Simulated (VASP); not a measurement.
# The cost of calculations on PoO2

The system is a crystal of composition PoO2. A run at the HSE06 level (3 atoms, 6×6×4 k mesh) needed 17 min in VASP, with 4 MPI ranks on an AMD EPYC 7R13 (Zen 3).

Cell: 3 atoms, space group P-3m1, edges of 3.582, 3.582 and 5.264 Å, angles of 90°, 90° and 120°, 19.50 Å³ per atom. Single points with forces and stress, computed with VASP 6.6.1. Settings: no spin polarisation.

| Method | Basis | k mesh | Gap (eV) | Pressure (GPa) | Largest force (eV/Å) | Wall time | Hardware | Notes |
| --- | --- | --- | --- | --- | --- | --- | --- | --- |
| PBE | PAW (O, Po_d), 600 eV | 6×6×4 | 0.73 | −0.2 | 0.026 | 27 s | 1 MPI rank, AMD EPYC 7R13 (Zen 3) |  |
| r²SCAN | PAW (O, Po_d), 660 eV | 12×12×6 | 0.87 | −3.4 | 0.287 | 5.4 min | 1 MPI rank, Intel Xeon 6975P-C (Granite Rapids) |  |
| HSE06 | PAW (O, Po_d), 520 eV | 6×6×4 | 1.43 | −5.7 | 0.545 | 17 min | 4 MPI ranks, AMD EPYC 7R13 (Zen 3) | also fields on a grid |

No ratio to PBE is drawn for r²SCAN or HSE06, since the runs differ in hardware and settings. The times of r²SCAN and HSE06 include a first step with PBE, which took 84 s and 8.8 s.

Each step of the HSE06 run was launched with `mpirun -np 4 vasp_std > vasp.out`.

Each time is the wall time of a single run on a shared host, where other jobs can slow it. Gaps are read on the k mesh, which can miss the band edges. The results hold for the settings shown, and need not be converged.
